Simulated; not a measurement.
# How long does CCSD(T) take for Si4H9Br?

Si4H9Br (SMILES [SiH3][Si]([SiH3])([SiH3])Br) has 14 atoms, and is taken here as neutral and with spin multiplicity 1. A run at the CCSD(T)/def2-SVP level (149 basis functions) finished in 42 s, on 2 threads of an Arm Neoverse V2. Every run below took under a minute.

Neighbour distances at the start: Si–Br 2.25 Å, Si–Si 2.23 Å, Si–H 1.47 Å. Geometry optimisations, computed with an electronic-structure code. Settings: def2-SVP (149 functions). Hardware for each run: 6 threads of an Arm Neoverse N1.

| Method | Energy (hartree) | Dipole (D) | Wall time |
| --- | --- | --- | --- |
| PBE | −3735.88681 | 1.30 | 24 s |
| r²SCAN | −3736.78212 | 1.43 | 58 s |
| HF | −3732.74608 | 1.88 | 27 s |
| B3LYP | −3737.00570 | 1.46 | 49 s |
| PBE0 | −3736.10509 | 1.44 | 39 s |

No ratio to PBE is drawn for r²SCAN, B3LYP or PBE0, because of possibly different numbers of steps.

Another geometry was used too. Neighbour distances: Si–Br 2.27 Å, Si–Si 2.35 Å, Si–H 1.49 to 1.50 Å. Single points, computed with an electronic-structure code. Each run used 2 threads of an Arm Neoverse V2.

| Method | Basis | Energy (hartree) | Correlation energy (hartree) | Wall time | Notes |
| --- | --- | --- | --- | --- | --- |
| MP2 | def2-TZVPP (342 functions) | −3734.25167 | −0.77957 | 19 s | 29 frozen orbitals |
| CCSD(T) | def2-SVP (149 functions) | −3733.48045 | −0.73533 | 42 s | 29 frozen orbitals |

No cost ratio is given, since the runs differ in settings.

The CCSD(T)/def2-SVP run was launched with `dft run input.yaml --threads 2 --pin off --max-ram 5220MiB --events-out events.jsonl --progress --plain --runs-dir runs`.

Each time is the wall time of a single run on a host shared with other jobs, which makes it rough. The times of the program are those of a development build of December 2026. Unless noted, its times include a search for a lower state from other starts. The results hold for the settings shown, and need not be converged.
